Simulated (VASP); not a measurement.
# What PBE and r²SCAN cost for B6N6

The system is a supercell of composition B6N6. A run at the r²SCAN level (12 atoms, 12×12×4 k mesh) took 6.5 min in VASP, with 1 MPI rank on an Intel Xeon (Emerald Rapids).

Cell: 12 atoms, edges of 2.563, 2.563 and 12.554 Å, angles of 90°, 90° and 120°, 5.95 Å³ per atom. Single point with forces and stress, run with VASP 6.6.1. Settings: plane waves to 520 eV with PAW (B, N); a 12×12×4 k mesh; no spin polarisation. PBE took 1.9 min with 1 MPI rank on an Intel Xeon. Result: gap 4.45 eV, pressure 0.4 GPa.

Another structure of this composition: 12 atoms, edges of 2.552, 2.552 and 12.501 Å, angles of 90°, 90° and 120°, 5.88 Å³ per atom. Single point with forces and stress, computed with VASP 6.6.1. Settings: plane waves to 580 eV with PAW (B, N); a 12×12×4 k mesh; no spin polarisation. r²SCAN took 6.5 min with 1 MPI rank on an Intel Xeon (Emerald Rapids). Result: gap 4.98 eV, pressure 1.5 GPa.

The time of r²SCAN includes a first step with PBE, which took 1.7 min.

Each step of the r²SCAN run was launched with `mpirun -np 1 vasp_std > vasp.out`.

Times are wall-clock times, each measured once on a host shared with other jobs, which makes it rough. Gaps lie between the cell's highest filled and lowest empty level on the k mesh. Results belong to these settings; their convergence is not shown here.
